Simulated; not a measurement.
# What HF and r²SCAN cost for C3H5

C3H5 (SMILES C.[C-]#C) has 8 atoms, and is taken here with a charge of −1 and with spin multiplicity 1. A run at the r²SCAN-D4/def2-SVPD level (100 basis functions) took 0.99 s, on 2 threads of an Arm Neoverse V2.

Neighbour distances: C–C 1.22 Å, C–H 1.09 to 1.19 Å. No bond of normal length joins CH4 and C2H, which come within 1.68 Å. Single points, computed with an electronic-structure code. Hardware for each run: 2 threads of an Arm Neoverse V2.

| Method | Basis | Energy (hartree) | Wall time | Notes |
| --- | --- | --- | --- | --- |
| r²SCAN-D4 | def2-SVPD (100 functions) | −117.04658 | 0.99 s | no search from other starts |
| HF | STO-3G (20 functions) | −114.79669 | 0.06 s |  |

No ratio is drawn from the two times, since the runs differ in settings.

The r²SCAN-D4/def2-SVPD run was launched with `dft run input.yaml --threads 2 --pin off --max-ram 4350MiB --events-out events.jsonl --progress --plain --runs-dir runs`.

Each time is the wall time of a single run on a shared host, where other jobs can slow it. The program was a development build of December 2026, and later builds may differ in speed. Unless noted, its times include a search for a lower state from other starts. Results belong to these settings; their convergence is not shown here.
